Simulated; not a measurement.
# What PBE and RPA@PBE cost for Hg3H12Se3

Hg3H12Se3 has 18 atoms, and is taken here as neutral and with spin multiplicity 1. A run at the RPA@PBE/def2-SVP level (252 basis functions) took 12 s, on 4 threads of an AMD EPYC 9B14, building on an earlier run. Every run below took under a minute.

Neighbour distances: Hg–H 1.67 Å, Se–H 1.48 Å. No bond of normal length joins its 6 pieces, which come within 3.46 Å. Single points, computed with an electronic-structure code. Settings: core potential.

| Method | Basis | Energy (hartree) | Correlation energy (hartree) | HOMO–LUMO gap (eV) | Wall time | Hardware | Notes |
| --- | --- | --- | --- | --- | --- | --- | --- |
| PBE-D4 | def2-SVP (252 functions) | −7670.33037 | – | 4.74 | 3.2 s | 4 threads, AMD EPYC 9B14 | no search from other starts; started from an earlier run |
| r²SCAN-D4 | def2-TZVP (345 functions) | −7672.41324 | – | 4.95 | 11 s | 4 threads, AMD EPYC 9B14 | no search from other starts; started from an earlier run |
| B3LYP-D4 | def2-TZVP (345 functions) | −7672.56647 | – | 5.94 | 13 s | 4 threads, AMD EPYC 9B14 | no search from other starts; started from an earlier run |
| HSE06-D3(BJ)-ATM | def2-mTZVP (252 functions) | −7737.26174 | – | – | 12 s | 4 threads, AMD EPYC 9B14 | scalar-relativistic; also forces |
| PBE0-D4 | def2-SVP (252 functions) | −7670.45301 | – | 6.80 | 7.0 s | 4 threads, AMD EPYC 9B14 | no search from other starts; started from an earlier run |
| B2PLYP | def2-TZVP (345 functions) | −7670.48155 | – | – | 12 s | 4 threads, AMD EPYC 9R45 (Zen 5) | 27 frozen orbitals; no search from other starts; started from an earlier run |
| MP2 | def2-SVP (252 functions) | −7664.97412 | −1.96145 | – | 9.0 s | 4 threads, AMD EPYC 9B14 | 27 frozen orbitals; no search from other starts; started from an earlier run |
| RPA@PBE | def2-SVP (252 functions) | −7665.67992 | −2.78516 | – | 12 s | 4 threads, AMD EPYC 9B14 | 27 frozen orbitals; no search from other starts; started from an earlier run |

No ratio to PBE-D4/def2-SVP is drawn for the higher levels, because of different hardware or settings or a start from an earlier run.

The RPA@PBE/def2-SVP run was launched with `dft run in.yaml --threads 4 --pin off --events-out ev --progress --plain --max-ram 4787MiB`.

Each time is the wall time of a single run on a shared host, where other jobs can slow it. The times of the program are those of a development build of December 2026. Unless noted, its times include a search for a lower state from other starts. Results belong to these settings; their convergence is not shown here.
